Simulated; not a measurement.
# Timings for CH8BN2: HF and r²SCAN

CH8BN2 (SMILES [BH3-][NH+](C)[NH]) has 12 atoms, and is taken here as neutral and with spin multiplicity 2. A run at the r²SCAN-D4/def2-SVP level (96 basis functions) took 3.3 s, on 2 threads of an Arm Neoverse V1. Every run below took under ten seconds.

Neighbour distances include: N–N 1.35 Å, C–N 1.46 Å, B–N 1.72 Å, N–H 1.02 to 1.03 Å. Single points, run with an electronic-structure code. Settings: unrestricted. Each run used 2 threads of an Arm Neoverse V1.
- r²SCAN-D4 (def2-SVP, 96 functions; no search from other starts): 3.3 s; energy −176.92938 hartree
- HF (STO-3G, 28 functions): 0.14 s; energy −173.84498 hartree

No ratio is drawn from the two times, since the runs differ in settings.

The r²SCAN-D4/def2-SVP run was launched with `dft run input.yaml --threads 2 --pin off --max-ram 4350MiB --events-out events.jsonl --progress --plain --runs-dir runs`.

Times are wall-clock times, each measured once on a host shared with other jobs, which makes it rough. The program was a development build of December 2026, and later builds may differ in speed. Unless noted, its times include a search for a lower state from other starts. The results hold for the settings shown, and need not be converged.
